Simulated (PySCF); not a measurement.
# C3H13Ge2NOSi at 2 levels of theory: results, times and hardware

C3H13Ge2NOSi (SMILES CN(C)[C](=O)[GeH2][GeH2][SiH3]) has 21 atoms, and is taken here as neutral and with spin multiplicity 1. An NMR calculation at the PBE0/pcSseg-1 level (256 basis functions) took 84 s in PySCF, on 1 thread of an Arm Neoverse V1. Every run below took under five minutes.

Neighbour distances include: Ge–Ge 2.42 Å, Ge–Si 2.38 Å, Ge–C 2.01 Å, C–O 1.22 Å. NMR calculations, computed with PySCF 2.14.0 (with in-house routines). Settings: pcSseg-1 (256 functions); density fitting. Each one ran with 1 thread of an Arm Neoverse V1.
- CAM-B3LYP: 2.0 min; mean C shielding 96.3 ppm, mean H shielding 27.93 ppm, HOMO–LUMO gap 9.39 eV
- PBE0 (also field gradients): 84 s; mean C shielding 100.3 ppm, mean H shielding 27.82 ppm, HOMO–LUMO gap 6.92 eV

No ratio is drawn from the two times, since the runs differ in settings.

Times are wall-clock times, each measured once on a host shared with other jobs, which makes it rough. Results belong to these settings; their convergence is not shown here.
